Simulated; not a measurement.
What PBE and r²SCAN cost for NiSb

The system is a crystal of composition NiSb. A run at the r²SCAN level (2 atoms, 12×12×12 k mesh) finished in 38 s, on 2 threads of an Arm Neoverse V2.

Cell: 2 atoms, space group Fm-3m, edges of 3.725 Å, angles of 60°, 18.27 Å³ per atom. Single points with forces and stress, computed with an electronic-structure code. Settings: a 12×12×12 k mesh. Each run used 2 threads of an Arm Neoverse V2.

Method  Basis        Gap (eV)  Pressure (GPa)  Wall time  Notes
PBE     PAW, 420 eV  none      0.0             1.4 s      no spin polarisation
r²SCAN  PAW, 500 eV  none      −2.6            38 s       spin-polarised; also populations and fields on a grid

No cost ratio is given, since the runs differ in settings.

The r²SCAN run was launched with:
    dft run input.yaml --threads 2 --pin off --max-ram 2662MiB --backend cpu --events-out ev --progress --plain --runs-dir out

Times are wall-clock times, each measured once on a host shared with other jobs, which makes it rough. The times of the program are those of a development build of December 2026. With spin, its times can include a search for a lower state. Some runs may not have reached the lowest state. The results hold for the settings shown, and need not be converged.
